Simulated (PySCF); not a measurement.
# The cost of calculations on C7H8F

C7H8F (SMILES FCC1=CC[CH+]C=C1) has 16 atoms, and is taken here with a charge of +1 and with spin multiplicity 1. An NMR calculation at the PBE0/pcSseg-1 level (176 basis functions) needed 24 s in PySCF, on 1 thread of an Arm Neoverse V1.

Neighbour distances: C–F 1.36 Å, C–C 1.37 to 1.50 Å, C–H 1.08 to 1.10 Å. NMR calculations, computed with PySCF 2.14.0 (with in-house routines). Settings: density fitting. Hardware for each run: 1 thread of an Arm Neoverse V1.
- OLYP (6-31G, 88 functions): 17 s; mean C shielding 69.1 ppm, mean H shielding 25.48 ppm, HOMO–LUMO gap 2.42 eV
- PBE0 (pcSseg-1, 176 functions; also field gradients and a triplet excitation): 24 s; mean C shielding 43.8 ppm, mean H shielding 24.02 ppm, HOMO–LUMO gap 4.37 eV

No ratio is drawn from the two times, since the runs differ in settings.

Times are wall-clock times, each measured once on a shared host, where other jobs can slow it. Results belong to these settings; their convergence is not shown here.
